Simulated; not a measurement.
# Timings for C4H5BSSe: r²SCAN, CCSD(T) and more

C4H5BSSe (SMILES Bc1[se]ccc1S) has 12 atoms, and is taken here as neutral and with spin multiplicity 1. A run at the CCSD(T)/def2-SVP level (145 basis functions) finished in 90 s, on 2 threads of an Intel Xeon at 2.5 GHz (Skylake/Cascade Lake).

Neighbour distances include: C–Se 1.85 to 1.90 Å, C–S 1.76 Å, C–C 1.37 to 1.43 Å, B–C 1.51 Å. Single points, run with an electronic-structure code. Each run used 2 threads of an Intel Xeon at 2.5 GHz (Skylake/Cascade Lake).

| Method | Basis | Energy (hartree) | Correlation energy (hartree) | Wall time | Notes |
| --- | --- | --- | --- | --- | --- |
| MP2 | def2-TZVPP (315 functions) | −2977.66524 | −1.18747 | 43 s | 19 frozen orbitals |
| CCSD(T) | def2-SVP (145 functions) | −2976.90496 | −1.06112 | 90 s | 19 frozen orbitals |

No ratio is drawn from the two times, since the runs differ in settings.

Another geometry was used too. Neighbour distances include: C–Se 1.84 to 1.90 Å, C–S 1.75 Å, C–C 1.36 to 1.41 Å, B–C 1.51 Å. Single point, run with an electronic-structure code. Settings: def2-SVP (145 functions); no search from other starts. r²SCAN-D4 took 6.6 s on 2 threads of an Intel Xeon at 2.5 GHz (Skylake/Cascade Lake). Result: energy −2979.31459 hartree, HOMO–LUMO gap 2.82 eV.

The CCSD(T)/def2-SVP run was launched with `dft run input.yaml --threads 2 --pin off --max-ram 5220MiB --events-out events.jsonl --progress --plain --runs-dir runs`.

Each time is the wall time of a single run on a host shared with other jobs, which makes it rough. The program was a development build of December 2026, and later builds may differ in speed. Unless noted, its times include a search for a lower state from other starts. The results hold for the settings shown, and need not be converged.
